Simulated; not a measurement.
# C2H2SiZn2 at 2 levels of theory: results, times and hardware

C2H2SiZn2 has 7 atoms, and is taken here as neutral and with spin multiplicity 1. A run at the r²SCAN-D4/def2-SVP level (118 basis functions) finished in 2.7 s, on 2 threads of an Arm Neoverse V2.

Neighbour distances include: Zn–Si 2.37 Å, Zn–C 2.01 to 2.21 Å, Si–C 1.92 Å, C–C 1.28 Å. Single points, run with an electronic-structure code. Hardware for each run: 2 threads of an Arm Neoverse V2.
- r²SCAN-D4 (def2-SVP, 118 functions; no search from other starts): 2.7 s; energy −3924.78023 hartree
- HF (STO-3G, 57 functions): 3.6 s; energy −3875.90101 hartree

No ratio is drawn from the two times, since the runs differ in settings.

The r²SCAN-D4/def2-SVP run was launched with `dft run input.yaml --threads 2 --pin off --max-ram 4350MiB --events-out events.jsonl --progress --plain --runs-dir runs`.

Each time is the wall time of a single run on a shared host, where other jobs can slow it. The times of the program are those of a development build of December 2026. Unless noted, its times include a search for a lower state from other starts. The results hold for the settings shown, and need not be converged.
